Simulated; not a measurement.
What HF and r²SCAN cost for C2H9N2Nb

C2H9N2Nb has 14 atoms, and is taken here as neutral and with spin multiplicity 1. A run at the r²SCAN-D4/def2-SVP level (132 basis functions) took 4.2 s, on 2 threads of an Arm Neoverse V2. Every run below took under ten seconds.

Neighbour distances include: Nb–N 1.95 Å, Nb–C 2.24 Å, C–N 1.37 to 1.41 Å, C–C 1.52 Å. Single points, run with an electronic-structure code. Hardware for each run: 2 threads of an Arm Neoverse V2.

Method     Basis                     Energy (hartree)  HOMO–LUMO gap (eV)  Wall time  Notes
r²SCAN-D4  def2-SVP (132 functions)  −247.80765        1.74                4.2 s      no search from other starts; core potential
HF         STO-3G (56 functions)     −3903.45575       –                   0.57 s

No ratio is drawn from the two times, since the runs differ in settings.

The r²SCAN-D4/def2-SVP run was launched with:
    dft run input.yaml --threads 2 --pin off --max-ram 6090MiB --events-out events.jsonl --progress --plain --runs-dir runs

Times are wall-clock times, each measured once on a shared host, where other jobs can slow it. The times of the program are those of a development build of December 2026. Unless noted, its times include a search for a lower state from other starts. Results belong to these settings; their convergence is not shown here.
